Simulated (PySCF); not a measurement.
How long does ωB97X-D take for C5H6N2O?

C5H6N2O (SMILES COc1ccnnc1) has 14 atoms, and is taken here as neutral and with spin multiplicity 1. An NMR calculation at the ωB97X-D/pcSseg-1 level (166 basis functions) finished in 22 s in PySCF, on 1 thread of an Arm Neoverse V1. Every run below took under a minute.

Neighbour distances include: C–O 1.35 to 1.41 Å, N–N 1.30 Å, C–N 1.32 Å, C–C 1.39 to 1.40 Å. NMR calculation, computed with PySCF 2.14.0 (with in-house routines). Settings: pcSseg-1 (166 functions); density fitting; continuum solvent, dimethylsulfoxide. ωB97X-D took 22 s on 1 thread of an Arm Neoverse V1. Result: mean C shielding 56.8 ppm, mean H shielding 25.28 ppm, HOMO–LUMO gap 9.45 eV.

Another geometry was used too. Neighbour distances include: C–O 1.35 to 1.42 Å, N–N 1.32 Å, C–N 1.31 to 1.32 Å, C–C 1.38 to 1.40 Å. NMR calculation, run with PySCF 2.14.0 (with in-house routines). Settings: pcSseg-1 (166 functions); density fitting; continuum solvent, chloroform. KT3 took 16 s on 1 thread of an Arm Neoverse V1. Result: mean C shielding 66.4 ppm, mean H shielding 25.53 ppm, HOMO–LUMO gap 3.62 eV.

Times are wall-clock times, each measured once on a shared host, where other jobs can slow it. Results belong to these settings; their convergence is not shown here.
